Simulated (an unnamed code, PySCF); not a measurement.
# The cost of calculations on TiN3H6

TiN3H6 has 10 atoms, and is taken here as neutral and with spin multiplicity 2. A run at the CCSD(T)/def2-TZVP level (174 basis functions) finished in 8.9 min in the unnamed code, on 4 threads of an Arm Neoverse V1, building on an earlier run.

Neighbour distances: Ti–N 1.89 Å, N–H 1.02 Å. Single points, computed with the unnamed code. Settings: unrestricted; no search from other starts. Each run used 4 threads of an Arm Neoverse V1.

| Method | Basis | Energy (hartree) | Correlation energy (hartree) | Wall time | Notes |
| --- | --- | --- | --- | --- | --- |
| BLYP-D4 | def2-TZVP (174 functions) | −1017.47712 | – | 3.4 s | started from an earlier run |
| PBE-D4 | def2-TZVP (174 functions) | −1017.07071 | – | 3.2 s | started from an earlier run |
| r²SCAN-D4 | def2-TZVP (174 functions) | −1017.36376 | – | 9.0 s | started from an earlier run; also forces |
| HF | 6-31G (66 functions) | −1015.22537 | – | 0.65 s |  |
| B3LYP-D4 | 6-31G (66 functions) | −1017.33241 | – | 2.4 s |  |
| PBE0-D4 | def2-TZVP (174 functions) | −1017.08727 | – | 4.7 s | started from an earlier run |
| ωB97X-V | def2-TZVP (174 functions) | −1017.29473 | – | 34 s | started from an earlier run |
| RPA@PBE | def2-TZVP (174 functions) | −1016.87911 | −1.56955 | 6.0 s | 8 frozen orbitals; started from an earlier run |
| CCSD(T) | def2-TZVP (174 functions) | −1016.46151 | −1.04831 | 8.9 min | 8 frozen orbitals; started from an earlier run |

No ratio to PBE-D4/def2-TZVP is drawn for the higher levels, because of different settings or a start from an earlier run.

Another geometry was used too. Neighbour distances: Ti–N 1.91 Å, N–H 1.01 Å. Single points, run with PySCF 2.14.0. Settings: unrestricted; density fitting. Each one ran with 2 threads of an Intel Xeon Platinum 8488C (Sapphire Rapids).

| Method | Basis | Energy (hartree) | Correlation energy (hartree) | Notes |
| --- | --- | --- | --- | --- |
| PBE-D4 | def2-TZVPP (241 functions) | −1017.07906 | – |  |
| r²SCAN-D4 | def2-TZVPP (241 functions) | −1017.37273 | – |  |
| B3LYP-D4 | def2-TZVPP (241 functions) | −1017.52598 | – |  |
| PBE-QIDH | def2-TZVPP (241 functions) | −1016.94802 | – | 8 frozen orbitals |
| MP2 | def2-TZVPP (241 functions) | −1016.45265 | −1.02758 | 8 frozen orbitals |
| CCSD(T) | def2-SVP (103 functions) | −1015.93690 | −0.83854 | 8 frozen orbitals |

The CCSD(T)/def2-TZVP run was launched with `dft run in.yaml --threads 4 --pin off --events-out ev --progress --plain --max-ram 4787MiB`.

Each time is the wall time of a single run on a host shared with other jobs, which makes it rough. The times of the unnamed code are those of a development build of December 2026. The results hold for the settings shown, and need not be converged.
